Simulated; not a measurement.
How long does CCSD(T) take for AlBGeH3?

AlBGeH3 has 6 atoms, and is taken here as neutral and with spin multiplicity 2. A run at the CCSD(T)/def2-SVP level (79 basis functions) took 15 s, on 1 thread of an Arm Neoverse V1. Every run below took under a minute.

Neighbour distances: B–Ge 2.14 Å, Al–B 2.13 Å, B–H 1.23 Å. Single points, computed with an electronic-structure code. Settings: unrestricted. Hardware for each run: 1 thread of an Arm Neoverse V1.

Method   Basis                       Energy (hartree)  Correlation energy (hartree)  Wall time  Notes
MP2      def2-TZVPP (163 functions)  −2344.05705       −0.40636                      27 s       15 frozen orbitals
CCSD(T)  def2-SVP (79 functions)     −2343.67781       −0.40461                      15 s       15 frozen orbitals

No ratio is drawn from the two times, since the runs differ in settings.

The CCSD(T)/def2-SVP run was launched with:
    dft run input.yaml --threads 1 --pin off --max-ram 2610MiB --events-out events.jsonl --progress --plain --runs-dir runs

Times are wall-clock times, each measured once on a shared host, where other jobs can slow it. The times of the program are those of a development build of December 2026. Unless noted, its times include a search for a lower state from other starts. Results belong to these settings; their convergence is not shown here.
